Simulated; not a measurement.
# Timings for B6As: PBE and r²SCAN

The system is a crystal of composition B6As. A run at the r²SCAN level (14 atoms, 6×6×6 k mesh) finished in 66 s, on 1 thread of an Intel Xeon at 2.7 GHz. Every run below took under ten minutes.

Cell: 14 atoms, space group Cm, edges of 5.352, 5.352 and 5.323 Å, angles of 109.6°, 109.6° and 69°, 9.28 Å³ per atom. Single points with forces and stress, computed with an electronic-structure code. Settings: a 6×6×6 k mesh; no spin polarisation. Each one ran with 1 thread of an Intel Xeon at 2.7 GHz.
- PBE (plane waves to 420 eV with PAW; also bands on a path, DOS, populations and fields on a grid): 4.9 min; gap 2.21 eV, pressure 0.0 GPa, largest force 0.008 eV/Å
- r²SCAN (plane waves to 500 eV with PAW): 66 s; gap 2.38 eV, pressure −1.6 GPa, largest force 0.374 eV/Å

No ratio is drawn from the two times, since the runs differ in settings.

The r²SCAN run was launched with `dft run input.yaml --threads 1 --pin off --max-ram 2560MiB --backend cpu --events-out ev --progress --plain --runs-dir out`.

Times are wall-clock times, each measured once on a host shared with other jobs, which makes it rough. The program was a development build of December 2026, and later builds may differ in speed. Gaps are read on the k mesh, which can miss the band edges. The results hold for the settings shown, and need not be converged.
